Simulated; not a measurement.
# ZnSi at 11 levels of theory: results, times and hardware

ZnSi has 2 atoms, and is taken here with a charge of +1 and with spin multiplicity 2. A run at the CCSDT(Q)/def2-SVP level (49 basis functions) needed 30 s, on 1 thread of an Intel Xeon 6975P-C (Granite Rapids). Every run below took under a minute.

Neighbour distances: Zn–Si 2.39 Å. Single points, computed with an electronic-structure code. Each run used 1 thread of an Intel Xeon 6975P-C (Granite Rapids).

| Method | Basis | Energy (hartree) | Correlation energy (hartree) | Wall time | Notes |
| --- | --- | --- | --- | --- | --- |
| PBE | def2-SVP (49 functions) | −2067.75372 | – | 2.8 s | unrestricted |
| r²SCAN | def2-SVP (49 functions) | −2068.12216 | – | 6.5 s | unrestricted |
| HF | def2-SVP (49 functions) | −2066.07856 | – | 1.3 s | unrestricted |
| B3LYP | def2-SVP (49 functions) | −2068.24374 | – | 1.4 s | unrestricted |
| PBE0 | def2-SVP (49 functions) | −2067.80325 | – | 1.3 s | unrestricted |
| ωB97M-V | def2-SVP (49 functions) | −2068.06132 | – | 4.0 s | unrestricted |
| PBE-QIDH | def2-SVP (49 functions) | −2067.39265 | – | 2.7 s | 14 frozen orbitals; unrestricted |
| RPA@PBE | def2-SVP (49 functions) | −2066.53686 | −0.48043 | 4.2 s | 14 frozen orbitals; unrestricted |
| SC-NEVPT2(7,7) | 6-31G (42 functions) | −2066.31425 | – | 8.5 s | frozen core; restricted open-shell |
| CCSD(T) | def2-SVP (49 functions) | −2066.42504 | −0.34648 | 14 s | 14 frozen orbitals; unrestricted |
| CCSDT(Q) | def2-SVP (49 functions) | −2066.42472 | −0.34616 | 30 s | 14 frozen orbitals; unrestricted |

No ratio to PBE/def2-SVP is drawn for the higher levels, because of different settings or searches for a lower state. ⟨S²⟩ of the unrestricted determinant reaches 1.03, against 0.75 for a pure spin state. CCSDT(Q)/def2-SVP lies 0.32 millihartree above CCSD(T)/def2-SVP. The T1 diagnostic reaches 0.050, so coupled cluster is less dependable here than usual.

The CCSDT(Q)/def2-SVP run was launched with `dft run in.yaml --threads 1 --pin off --events-out ev --progress --plain --max-ram 2393MiB`.

Each time is the wall time of a single run on a shared host, where other jobs can slow it. The times of the program are those of a development build of December 2026. Unless noted, its times include a search for a lower state from other starts. The results hold for the settings shown, and need not be converged.
